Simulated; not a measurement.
# The cost of calculations on CH5ClGeSe

CH5ClGeSe has 9 atoms, and is taken here with a charge of −1 and with spin multiplicity 2. A run at the ωB97M-V/pcseg-2 level (220 basis functions) finished in 49 s, on 4 threads of an Arm Neoverse V1.

Neighbour distances include: Ge–Se 2.35 Å, Ge–Cl 2.17 Å, Ge–C 1.94 Å, Se–H 1.47 Å. Single points with forces, computed with an electronic-structure code. Settings: unrestricted. Each run used 4 threads of an Arm Neoverse V1.
- revPBE0 (aug-cc-pVTZ, 329 functions): 2.4 min; energy −4979.66765 hartree
- ωB97M-V (pcseg-2, 220 functions; density fitting): 49 s; energy −4979.70293 hartree

No ratio is drawn from the two times, since the runs differ in settings.

The ωB97M-V/pcseg-2 run was launched with `dft run in.yaml --threads 4 --pin off --events-out ev --progress --plain --max-ram 10444MiB`.

Times are wall-clock times, each measured once on a host shared with other jobs, which makes it rough. The program was a development build of December 2026, and later builds may differ in speed. Unless noted, its times include a search for a lower state from other starts. The results hold for the settings shown, and need not be converged.
